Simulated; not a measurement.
# Timings for C5H5: PBE, MP2 and more

C5H5 has 10 atoms, and is taken here with a charge of +1 and with spin multiplicity 1. A run at the MP2/def2-QZVPP level (430 basis functions) took 17 s, on 4 threads of an AMD EPYC 7R32 (Zen 2). Every run below took under a minute.

Neighbour distances: C–C 1.34 to 1.56 Å, C–H 1.08 to 1.09 Å. Single points, run with an electronic-structure code. Each run used 4 threads of an AMD EPYC 7R32 (Zen 2).

| Method | Basis | Energy (hartree) | Correlation energy (hartree) | Wall time | Notes |
| --- | --- | --- | --- | --- | --- |
| LDA | def2-TZVPP | −191.40297 | – | 1.2 s |  |
| PBE-D4 | def2-TZVPP | −192.96322 | – | 3.0 s |  |
| r²SCAN-D4 | def2-TZVPP | −193.09537 | – | 3.0 s |  |
| B3LYP-D4 | def2-TZVPP | −193.23229 | – | 1.7 s |  |
| PBE0-D4 | def2-SVP (95 functions) | −192.77254 | – | 0.66 s |  |
| ωB97M-V | def2-TZVPP | −193.13257 | – | 4.2 s |  |
| B2PLYP | def2-TZVPP | −193.04145 | – | 3.6 s | 5 frozen orbitals |
| MP2 | def2-QZVPP (430 functions) | −192.76342 | −0.78557 | 17 s | 5 frozen orbitals |
| CCSD(T) | def2-TZVPP | −192.78330 | −0.81359 | 51 s | 5 frozen orbitals |

On like hardware and at like settings, ωB97M-V/def2-TZVPP took about 1.4 times as long as PBE-D4/def2-TZVPP, B2PLYP/def2-TZVPP about 1.2 times and CCSD(T)/def2-TZVPP about 17 times. No ratio to PBE-D4/def2-TZVPP is drawn for PBE0-D4/def2-SVP or MP2/def2-QZVPP, since the runs differ in settings.

The MP2/def2-QZVPP run was launched with `dft run input.yaml --threads 4 --pin off --max-ram 10240MiB --backend cpu --events-out ev --progress --plain --runs-dir out`.

Each time is the wall time of a single run on a host shared with other jobs, which makes it rough. The program was a development build of December 2026, and later builds may differ in speed. Unless noted, its times include a search for a lower state from other starts. The results hold for the settings shown, and need not be converged.
